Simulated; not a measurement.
How long does PBE0 take for CH8B2N2?

CH8B2N2 (SMILES BNB(C)N) has 13 atoms, and is taken here as neutral and with spin multiplicity 3, which need not be its ground state. A run at the PBE0/def2-TZVPD level (257 basis functions) finished in 1.7 min, on 2 threads of an Intel Xeon at 2.7 GHz.

Neighbour distances include: B–N 1.40 to 1.46 Å, B–C 1.58 Å, N–H 1.01 to 1.02 Å, C–H 1.10 Å. Single point, computed with an electronic-structure code. Settings: def2-TZVPD (257 functions); unrestricted. PBE0 took 1.7 min on 2 threads of an Intel Xeon at 2.7 GHz. Result: energy −201.86181 hartree.

Another geometry was used too. Neighbour distances include: B–N 1.39 to 1.44 Å, B–C 1.59 Å, N–H 1.00 to 1.01 Å, C–H 1.09 Å. Single point, computed with an electronic-structure code. Settings: def2-SVP (110 functions); unrestricted; no search from other starts. r²SCAN-D4 took 5.7 s on 2 threads of an Intel Xeon at 2.7 GHz. Result: energy −201.76751 hartree.

The PBE0/def2-TZVPD run was launched with:
    dft run input.yaml --threads 2 --pin off --max-ram 4350MiB --events-out events.jsonl --progress --plain --runs-dir runs

Times are wall-clock times, each measured once on a shared host, where other jobs can slow it. The times of the program are those of a development build of December 2026. Unless noted, its times include a search for a lower state from other starts. Results belong to these settings; their convergence is not shown here.
